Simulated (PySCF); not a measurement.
# Timings for C7H14GeO: KT2 and PBE0

C7H14GeO (SMILES [GeH3][O]C1CCC2CC2C1) has 23 atoms, and is taken here as neutral and with spin multiplicity 1. An NMR calculation at the PBE0/pcSseg-1 level (247 basis functions) finished in 77 s in PySCF, on 1 thread of an Arm Neoverse V2.

Neighbour distances include: Ge–O 1.78 Å, C–O 1.41 Å, C–C 1.50 to 1.53 Å, Ge–H 1.53 to 1.54 Å. NMR calculations, computed with PySCF 2.14.0 (with in-house routines). Settings: pcSseg-1 (247 functions); density fitting. Each run used 1 thread of an Arm Neoverse V2.

| Method | Mean C shielding (ppm) | Mean H shielding (ppm) | HOMO–LUMO gap (eV) | Wall time | Notes |
| --- | --- | --- | --- | --- | --- |
| KT2 | 152.3 | 28.99 | 5.52 | 80 s |  |
| PBE0 | 155.1 | 29.19 | 7.87 | 77 s | also field gradients and fields on a grid |

No cost ratio is given, since the runs differ in settings.

Each time is the wall time of a single run on a host shared with other jobs, which makes it rough. The results hold for the settings shown, and need not be converged.
